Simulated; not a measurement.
# How long does PBE0 take for AlSiHO3?

AlSiHO3 (SMILES [OH][Al-]12[O][Si+]1[O]2) has 6 atoms, and is taken here as neutral and with spin multiplicity 3, which need not be its ground state. A run at the PBE0/def2-TZVPD level (215 basis functions) took 37 s, on 1 thread of an AMD EPYC (Zen 3). Every run below took under a minute.

Neighbour distances: Al–Si 2.45 Å, Si–O 1.71 Å, Al–O 1.68 to 1.75 Å, O–H 0.96 Å. Single point, computed with an electronic-structure code. Settings: def2-TZVPD (215 functions); unrestricted. PBE0 took 37 s on 1 thread of an AMD EPYC (Zen 3). Result: energy −757.93419 hartree.

Another geometry was used too. Neighbour distances: Al–Si 2.43 Å, Si–O 1.68 Å, Al–O 1.63 to 1.74 Å, O–H 0.94 Å. Single point, run with an electronic-structure code. Settings: def2-SVP (83 functions); unrestricted; no search from other starts. r²SCAN-D4 took 8.1 s on 1 thread of an AMD EPYC (Zen 3). Result: energy −757.76705 hartree.

The PBE0/def2-TZVPD run was launched with `dft run input.yaml --threads 1 --pin off --max-ram 2610MiB --events-out events.jsonl --progress --plain --runs-dir runs`.

Times are wall-clock times, each measured once on a host shared with other jobs, which makes it rough. The program was a development build of December 2026, and later builds may differ in speed. Unless noted, its times include a search for a lower state from other starts. The results hold for the settings shown, and need not be converged.
